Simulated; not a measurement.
# What PBE and PBE0 cost for Si7H3

Si7H3 has 10 atoms, and is taken here with a charge of +1 and with spin multiplicity 1. A run at the PBE0-D4/def2-TZVP level (277 basis functions) finished in 9.5 s, on 4 threads of an Arm Neoverse V1, building on an earlier run.

Neighbour distances: Si–Si 2.27 to 2.71 Å, Si–H 1.50 to 1.54 Å. Single points, run with an electronic-structure code. Settings: def2-TZVP (277 functions); no search from other starts; started from an earlier run. Each run used 4 threads of an Arm Neoverse V1.

| Method | Energy (hartree) | HOMO–LUMO gap (eV) | Wall time |
| --- | --- | --- | --- |
| PBE-D4 | −2027.02307 | 1.66 | 5.5 s |
| PBE0-D4 | −2027.18053 | 3.03 | 9.5 s |

No cost ratio is given, because of a start from an earlier run.

The PBE0-D4 run was launched with `dft run in.yaml --threads 4 --pin off --events-out ev --progress --plain --max-ram 4787MiB`.

Each time is the wall time of a single run on a host shared with other jobs, which makes it rough. The times of the program are those of a development build of December 2026. The results hold for the settings shown, and need not be converged.
